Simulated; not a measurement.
C3H5Be: results and run times by method

C3H5Be (SMILES [BeH][CH]=C[CH2]) has 9 atoms, and is taken here as neutral and with spin multiplicity 2. A run at the CCSD(T)/def2-SVP level (76 basis functions) finished in 13 s, on 1 thread of an Intel Xeon Platinum 8375C (Ice Lake).

Neighbour distances: C–C 1.38 to 1.40 Å, Be–C 1.66 Å, C–H 1.09 to 1.10 Å, Be–H 1.34 Å. Single points, computed with an electronic-structure code. Settings: unrestricted. Each one ran with 1 thread of an Intel Xeon Platinum 8375C (Ice Lake).

Method   Basis                       Energy (hartree)  Correlation energy (hartree)  Dipole (D)  Wall time  Notes
PBE0     def2-TZVPD (178 functions)  −131.85816        –                             1.16        8.7 s      also forces
MP2      def2-TZVPP (182 functions)  −131.66394        −0.51994                      –           5.7 s      3 frozen orbitals
CCSD(T)  def2-SVP (76 functions)     −131.46321        −0.46401                      –           13 s       3 frozen orbitals

No ratio to PBE0/def2-TZVPD is drawn for MP2/def2-TZVPP or CCSD(T)/def2-SVP, since the runs differ in settings. ⟨S²⟩ of the unrestricted determinant reaches 0.96, against 0.75 for a pure spin state.

Another geometry was used too. Neighbour distances: C–C 1.36 to 1.40 Å, Be–C 1.69 Å, C–H 1.08 to 1.09 Å, Be–H 1.28 Å. Single point, run with an electronic-structure code. Settings: def2-SVP (76 functions); unrestricted; no search from other starts. r²SCAN-D4 took 3.9 s on 1 thread of an Intel Xeon Platinum 8375C (Ice Lake). Result: energy −131.80351 hartree.

The CCSD(T)/def2-SVP run was launched with:
    dft run input.yaml --threads 1 --pin off --max-ram 2610MiB --events-out events.jsonl --progress --plain --runs-dir runs

Each time is the wall time of a single run on a host shared with other jobs, which makes it rough. The program was a development build of December 2026, and later builds may differ in speed. Unless noted, its times include a search for a lower state from other starts. Results belong to these settings; their convergence is not shown here.
